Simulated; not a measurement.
Na7H6 at 6 levels of theory: results, times and hardware

Na7H6 has 13 atoms, and is taken here as neutral and with spin multiplicity 2. A run at the CCSD(T)/def2-SVP level (135 basis functions) finished in 5.3 min, on 4 threads of an Arm Neoverse V1, building on an earlier run. Every run below took under ten minutes.

Neighbour distances: Na–Na 3.10 to 4.11 Å, Na–H 2.04 to 2.32 Å. Single points, computed with an electronic-structure code. Settings: unrestricted; no search from other starts; started from an earlier run. Each one ran with 4 threads of an Arm Neoverse V1.

Method     Basis                      Energy (hartree)  Correlation energy (hartree)  Dipole (D)  Wall time  Notes
PBE-D4     def2-TZVP (260 functions)  −1138.82515       –                             1.53        11 s       also forces
B97M-V     def2-TZVP (260 functions)  −1139.43023       –                             –           56 s
r²SCAN-D4  def2-TZVP (260 functions)  −1139.43836       –                             –           24 s
PBE0-D4    def2-TZVP (260 functions)  −1138.93434       –                             –           22 s
MP2        def2-TZVP (260 functions)  −1137.75911       −1.30072                      –           16 s       7 frozen orbitals
CCSD(T)    def2-SVP (135 functions)   −1136.23879       −0.19551                      –           5.3 min    7 frozen orbitals

No ratio to PBE-D4/def2-TZVP is drawn for the higher levels, since the runs differ in settings.

The CCSD(T)/def2-SVP run was launched with:
    dft run in.yaml --threads 4 --pin off --events-out ev --progress --plain --max-ram 4787MiB

Times are wall-clock times, each measured once on a shared host, where other jobs can slow it. The program was a development build of December 2026, and later builds may differ in speed. The results hold for the settings shown, and need not be converged.
